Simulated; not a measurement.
# How long does CCSD(T) take for C2H8ClInN2?

C2H8ClInN2 (SMILES C[N](C)[In]([NH2])[Cl]) has 14 atoms, and is taken here as neutral and with spin multiplicity 1. A run at the CCSD(T)/def2-TZVPP level (328 basis functions) took 9.0 s, on one NVIDIA H100 GPU and 2 threads of an AMD EPYC 7R13 (Zen 3).

Neighbour distances include: In–Cl 2.33 Å, In–N 2.00 to 2.01 Å, C–N 1.44 Å, N–H 1.01 Å. Single points, computed with an electronic-structure code. Settings: core potential. Each one ran with one NVIDIA H100 GPU and 2 threads of an AMD EPYC 7R13 (Zen 3).

| Method | Basis | Energy (hartree) | Correlation energy (hartree) | HOMO–LUMO gap (eV) | Dipole (D) | Wall time | Notes |
| --- | --- | --- | --- | --- | --- | --- | --- |
| PBE-D4 | def2-TZVPP (328 functions) | −840.58830 | – | 2.84 | 3.03 | 2.4 s | also forces |
| r²SCAN-D4 | def2-TZVPP (328 functions) | −840.94302 | – | 3.28 | 3.11 | 3.0 s | also forces |
| PBE0-D4 | def2-TZVPP (328 functions) | −840.64230 | – | 4.96 | – | 1.9 s |  |
| ωB97M-V | def2-TZVPP (328 functions) | −840.84594 | – | 8.98 | 3.02 | 3.8 s | also forces |
| ωB97X-V | def2-TZVPP (328 functions) | −840.86647 | – | 9.30 | – | 3.7 s |  |
| B2PLYP | def2-TZVPP (328 functions) | −840.50486 | – | – | – | 2.7 s | 13 frozen orbitals |
| MP2 | def2-QZVPP (620 functions) | −839.68539 | −1.51962 | – | – | 4.6 s | 13 frozen orbitals |
| CCSD(T) | def2-TZVPP (328 functions) | −839.49160 | −1.34967 | – | – | 9.0 s | 13 frozen orbitals |

No ratio to PBE-D4/def2-TZVPP is drawn for the higher levels, because of different settings or a GPU on a shared host.

The CCSD(T)/def2-TZVPP run was launched with `dft run in.yaml --threads 2 --pin off --events-out ev --progress --plain --max-ram 22528MiB --backend cuda --devices 0, --max-vram 18GiB`.

Times are wall-clock times, each measured once on a shared host, where other jobs can slow it. Other jobs may have used the GPU too. The times of the program are those of a development build of December 2026. Unless noted, its times include a search for a lower state from other starts. The results hold for the settings shown, and need not be converged.
